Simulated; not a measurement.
# The cost of calculations on GaSi4

GaSi4 has 5 atoms, and is taken here as neutral and with spin multiplicity 4, which need not be its ground state. A run at the CCSD(T)/def2-TZVP level (196 basis functions) took 9.3 min, on 4 threads of an Arm Neoverse V2, building on an earlier run. Every run below took under ten minutes.

Neighbour distances: Ga–Si 2.60 Å, Si–Si 2.29 to 2.76 Å. Single points, run with an electronic-structure code. Settings: def2-TZVP (196 functions); unrestricted; no search from other starts; started from an earlier run. Hardware for each run: 4 threads of an Arm Neoverse V2.

| Method | Energy (hartree) | Correlation energy (hartree) | Wall time | Notes |
| --- | --- | --- | --- | --- |
| PBE-D4 | −3081.93309 | – | 4.5 s |  |
| r²SCAN-D4 | −3082.66042 | – | 15 s |  |
| B3LYP-D4 | −3082.90222 | – | 11 s |  |
| BHLYP-D4 | −3082.73874 | – | 15 s |  |
| PBE0-D4 | −3082.05132 | – | 9.0 s |  |
| CCSD(T) | −3079.57594 | −0.69160 | 9.3 min | 29 frozen orbitals |

No ratio to PBE-D4 is drawn for the higher levels, because of different settings or a start from an earlier run. ⟨S²⟩ of the unrestricted determinant reaches 3.95, against 3.75 for a pure spin state. The T1 diagnostic reaches 0.066, so coupled cluster is less dependable here than usual.

The CCSD(T) run was launched with `dft run in.yaml --threads 4 --pin off --events-out ev --progress --plain --max-ram 4787MiB`.

Times are wall-clock times, each measured once on a shared host, where other jobs can slow it. The program was a development build of December 2026, and later builds may differ in speed. Results belong to these settings; their convergence is not shown here.
